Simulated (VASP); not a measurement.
# SmNiC2: results and run times by method

The system is a crystal of composition SmNiC2. A run at the r²SCAN level (4 atoms, 7×7×7 k mesh) finished in 33 min in VASP, with 1 MPI rank on an AMD EPYC (Zen 5).

Cell: 4 atoms, space group Amm2, edges of 3.755, 3.770 and 3.770 Å, angles of 73.3°, 90° and 90°, 12.78 Å³ per atom. Single points with forces, stress and populations, run with VASP 6.6.1. Settings: a 7×7×7 k mesh; spin-polarised. Each one ran with 1 MPI rank on an AMD EPYC (Zen 5).

| Method | Basis | Gap (eV) | Pressure (GPa) | Largest force (eV/Å) | Net moment (μB) | Wall time | Notes |
| --- | --- | --- | --- | --- | --- | --- | --- |
| LDA | PAW (C, Ni, Sm), 600 eV | none | −6.1 | 0.536 | 5.75 | 5.1 min |  |
| PBEsol | PAW (C, Ni, Sm), 600 eV | none | −2.0 | 0.268 | 5.76 | 5.7 min |  |
| r²SCAN | PAW (C, Ni, Sm), 800 eV | none | 3.0 | 0.798 | 5.78 | 33 min | also fields on a grid |

No ratio to LDA is drawn for r²SCAN, since the runs differ in settings. The time of r²SCAN includes a first step with PBE, which took 9.3 min.

Each step of the r²SCAN run was launched with `mpirun -np 1 vasp_std > vasp.out`.

Each time is the wall time of a single run on a shared host, where other jobs can slow it. Some runs may not have reached the lowest state. The results hold for the settings shown, and need not be converged.
